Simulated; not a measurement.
# What PBE and r²SCAN cost for Lu2Pd2Pb

The system is a crystal of composition Lu2Pd2Pb. A run at the r²SCAN level (5 atoms, 6×6×6 k mesh) finished in 40 s, on 1 thread of an Arm Neoverse V2. Every run below took under five minutes.

Starting cell: 5 atoms, space group P-3m1, edges of 4.838, 4.838 and 5.843 Å, angles of 90°, 90° and 120°, 23.68 Å³ per atom. Relaxation of cell and atoms, run with an electronic-structure code. Settings: plane waves to 420 eV with PAW; a 6×6×6 k mesh; no spin polarisation. PBE took 1.8 min on 1 thread of an Arm Neoverse V2. Result: relaxed volume 23.80 Å³/atom, no gap.

Another cell: 5 atoms, space group P-3m1, edges of 4.819, 4.819 and 5.915 Å, angles of 90°, 90° and 120°, 23.80 Å³ per atom. Single point with forces and stress, run with an electronic-structure code. Settings: plane waves to 500 eV with PAW; a 6×6×6 k mesh; no spin polarisation. r²SCAN took 40 s on 1 thread of an Arm Neoverse V2. Result: no gap, pressure −2.3 GPa, largest force 0.075 eV/Å.

The r²SCAN run was launched with `dft run input.yaml --threads 1 --pin off --max-ram 2560MiB --backend cpu --events-out ev --progress --plain --runs-dir out`.

Each time is the wall time of a single run on a shared host, where other jobs can slow it. The program was a development build of December 2026, and later builds may differ in speed. The results hold for the settings shown, and need not be converged.
